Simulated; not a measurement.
# Timings for C3H2N2OS: r²SCAN, CCSD(T) and more

C3H2N2OS (SMILES O=Cc1cnsn1) has 9 atoms, and is taken here as neutral and with spin multiplicity 1. A run at the CCSD(T)/def2-SVP level (112 basis functions) took 18 s, on 2 threads of an Intel Xeon. Every run below took under a minute.

Neighbour distances include: N–S 1.65 to 1.67 Å, C–O 1.21 Å, C–N 1.31 to 1.32 Å, C–C 1.44 to 1.48 Å. Single points, run with an electronic-structure code. Each one ran with 2 threads of an Intel Xeon.
- MP2 (def2-TZVPP, 256 functions; 11 frozen orbitals): 12 s; energy −697.40979 hartree, correlation energy −1.26322 hartree
- CCSD(T) (def2-SVP, 112 functions; 11 frozen orbitals): 18 s; energy −696.73373 hartree, correlation energy −1.08706 hartree

No ratio is drawn from the two times, since the runs differ in settings.

Another geometry was used too. Neighbour distances include: N–S 1.60 to 1.63 Å, C–O 1.20 Å, C–N 1.31 to 1.33 Å, C–C 1.42 to 1.46 Å. Single point, computed with an electronic-structure code. Settings: def2-SVP (112 functions); no search from other starts. r²SCAN-D4 took 1.9 s on 2 threads of an Intel Xeon. Result: energy −697.87011 hartree.

The CCSD(T)/def2-SVP run was launched with `dft run input.yaml --threads 2 --pin off --max-ram 4350MiB --events-out events.jsonl --progress --plain --runs-dir runs`.

Times are wall-clock times, each measured once on a shared host, where other jobs can slow it. The program was a development build of December 2026, and later builds may differ in speed. Unless noted, its times include a search for a lower state from other starts. The results hold for the settings shown, and need not be converged.
